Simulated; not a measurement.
# Timings for Na8Li2: PBE, RPA@PBE and more

Na8Li2 has 10 atoms, and is taken here with a charge of −1 and with spin multiplicity 2. A run at the RPA@PBE/def2-TZVPD level (314 basis functions) needed 40 s, on 4 threads of an AMD EPYC 7B13 (Zen 3), building on an earlier run.

Neighbour distances: Na–Na 3.44 to 4.05 Å, Na–Li 3.12 to 3.47 Å, Li–Li 3.15 Å. Single points, run with an electronic-structure code. Settings: unrestricted; no search from other starts. Each one ran with 4 threads of an AMD EPYC 7B13 (Zen 3).

| Method | Basis | Energy (hartree) | Correlation energy (hartree) | Wall time | Notes |
| --- | --- | --- | --- | --- | --- |
| LDA | def2-TZVPD (314 functions) | −1306.45947 | – | 9.5 s | started from an earlier run |
| PBE | def2-TZVPD (314 functions) | −1312.52064 | – | 22 s | started from an earlier run; also forces |
| r²SCAN | def2-TZVPD (314 functions) | −1313.20890 | – | 2.2 min | started from an earlier run |
| HF | STO-3G (82 functions) | −1292.54030 | – | 1.8 s |  |
| PBE0 | def2-TZVPD (314 functions) | −1312.63177 | – | 46 s | started from an earlier run |
| B2PLYP | def2-TZVPD (314 functions) | −1312.88000 | – | 91 s | 8 frozen orbitals; started from an earlier run |
| MP2 | def2-TZVPD (314 functions) | −1311.27412 | −1.50884 | 74 s | 8 frozen orbitals; started from an earlier run |
| RPA@PBE | def2-TZVPD (314 functions) | −1312.14363 | −2.44081 | 40 s | 8 frozen orbitals; started from an earlier run |

No ratio to PBE/def2-TZVPD is drawn for the higher levels, since the runs differ in settings. The highest filled level lies above zero in at least one run, where the extra charge is then held only by the finite basis. ⟨S²⟩ of the unrestricted determinant reaches 3.08, against 0.75 for a pure spin state.

The RPA@PBE/def2-TZVPD run was launched with `dft run in.yaml --threads 4 --pin off --events-out ev --progress --plain --max-ram 4787MiB`.

Each time is the wall time of a single run on a shared host, where other jobs can slow it. The times of the program are those of a development build of December 2026. Results belong to these settings; their convergence is not shown here.
